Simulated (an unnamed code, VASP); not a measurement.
# What PBE and r²SCAN cost for Mn3PdN

The system is a crystal of composition Mn3PdN. A run at the r²SCAN level (5 atoms, 6×6×6 k mesh) finished in 8.2 min in VASP, with 1 MPI rank on an AMD EPYC (Zen 5).

Cell: 5 atoms, space group Pm-3m, edges of 3.979 Å, angles of 90°, 12.60 Å³ per atom. Single points with populations, run with VASP 6.6.1. Settings: spin-polarised.

| Method | Basis | k mesh | Gap (eV) | Pressure (GPa) | Net moment (μB) | Wall time | Hardware | Notes |
| --- | --- | --- | --- | --- | --- | --- | --- | --- |
| PBE | PAW (Mn_pv, N, Pd), 600 eV | 7×7×7 | none | −4.7 | 9.78 | 95 s | 1 MPI rank, Intel Xeon Platinum 8375C (Ice Lake) | also fields on a grid |
| PBEsol+U | PAW (Mn_pv, N, Pd), 600 eV | 7×7×7 | none | 16.8 | 12.53 | 74 s | 1 MPI rank, AMD EPYC (Zen 5) | U = 6 eV on Mn |
| r²SCAN | PAW (Mn_pv, N, Pd), 660 eV | 6×6×6 | none | 1.6 | 11.18 | 8.2 min | 1 MPI rank, AMD EPYC (Zen 5) |  |

No ratio to PBE is drawn for r²SCAN, since the runs differ in hardware and settings. The time of r²SCAN includes a first step with PBE, which took 1.9 min.

Starting cell: 5 atoms, space group Pm-3m, edges of 4.013 Å, angles of 90°, 12.93 Å³ per atom. Relaxation of cell and atoms, computed with the unnamed code. Further output: DOS, Bader charges, populations and fields on a grid. Settings: plane waves to 500 eV with fully relativistic PAW; a 6×6×6 k mesh; noncollinear spin; started from an earlier run. r²SCAN+SOC result: relaxed volume 12.74 Å³/atom, no gap.

Each step of the r²SCAN run was launched with `mpirun -np 1 vasp_std > vasp.out`.

Each time is the wall time of a single run on a shared host, where other jobs can slow it. Results belong to these settings; their convergence is not shown here.
